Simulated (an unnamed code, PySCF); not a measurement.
# C4H6F2O3: results and run times by method

C4H6F2O3 (SMILES FC(F)OC1OCCO1) has 15 atoms, and is taken here as neutral and with spin multiplicity 1. An NMR calculation at the PBE0/pcSseg-1 level (183 basis functions) finished in PySCF.

Neighbour distances: C–F 1.34 to 1.36 Å, C–O 1.35 to 1.44 Å, C–C 1.54 Å, C–H 1.09 to 1.11 Å. Single points, computed with the unnamed code. Hardware for each run: 4 threads of an Arm Neoverse V2.

| Method | Basis | Energy (hartree) | Wall time | Notes |
| --- | --- | --- | --- | --- |
| r²SCAN-D4 | def2-SVP (156 functions) | −580.65822 | 1.9 s | no search from other starts |
| HF | STO-3G (51 functions) | −570.75319 | 0.20 s |  |

No cost ratio is given, since the runs differ in settings.

Neighbour distances: C–F 1.34 to 1.36 Å, C–O 1.35 to 1.44 Å, C–C 1.54 Å, C–H 1.09 to 1.11 Å. NMR calculation with field gradients, run with PySCF 2.14.0 (with in-house routines). Settings: pcSseg-1 (183 functions); density fitting. Result: mean C shielding 93.6 ppm, mean H shielding 26.70 ppm, HOMO–LUMO gap 9.65 eV.

The r²SCAN-D4/def2-SVP run was launched with `dft run input.yaml --threads 4 --pin off --max-ram 7830MiB --events-out events.jsonl --progress --plain --runs-dir runs`.

Each time is the wall time of a single run on a shared host, where other jobs can slow it. The times of the unnamed code are those of a development build of December 2026. Unless noted, its times include a search for a lower state from other starts. The results hold for the settings shown, and need not be converged.
